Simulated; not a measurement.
# Ga2O2: results and run times by method

Ga2O2 has 4 atoms, and is taken here as neutral and with spin multiplicity 1. A run at the CCSD(T)/def2-TZVPP level (158 basis functions) finished in 11 s, on 4 threads of an Arm Neoverse V2, building on an earlier run. Every run below took under a minute.

Neighbour distances: Ga–O 1.67 to 1.84 Å. Single points, computed with an electronic-structure code. Settings: no search from other starts. Each one ran with 4 threads of an Arm Neoverse V2.

| Method | Basis | Energy (hartree) | Correlation energy (hartree) | HOMO–LUMO gap (eV) | Wall time | Notes |
| --- | --- | --- | --- | --- | --- | --- |
| PBE-D4 | def2-TZVP (158 functions) | −3999.55015 | – | 3.32 | 0.95 s | started from an earlier run |
| r²SCAN-D4 | def2-TZVP (158 functions) | −4000.17597 | – | 3.80 | 2.4 s | started from an earlier run |
| HF | 6-31G (72 functions) | −3995.56620 | – | 10.64 | 0.35 s |  |
| B3LYP-D4 | def2-TZVP (158 functions) | −4000.37717 | – | 5.07 | 1.5 s | started from an earlier run |
| CAM-B3LYP-D4 | def2-TZVP (158 functions) | −4000.46282 | – | 7.97 | 1.7 s | started from an earlier run |
| HSE06-D4 | def2-TZVP (158 functions) | −3999.59391 | – | 4.81 | 1.6 s | started from an earlier run |
| MP2 | def2-TZVP (158 functions) | −3997.22346 | −0.90680 | – | 1.4 s | 20 frozen orbitals; started from an earlier run |
| RPA@PBE | def2-TZVP (158 functions) | −3997.55627 | −1.33272 | – | 2.0 s | 20 frozen orbitals; started from an earlier run |
| CCSD(T) | def2-TZVPP (158 functions) | −3997.23941 | −0.92275 | – | 11 s | 20 frozen orbitals; started from an earlier run |

No ratio to PBE-D4/def2-TZVP is drawn for the higher levels, because of different settings or a start from an earlier run.

The CCSD(T)/def2-TZVPP run was launched with `dft run in.yaml --threads 4 --pin off --events-out ev --progress --plain --max-ram 3916MiB`.

Each time is the wall time of a single run on a host shared with other jobs, which makes it rough. The times of the program are those of a development build of December 2026. Results belong to these settings; their convergence is not shown here.
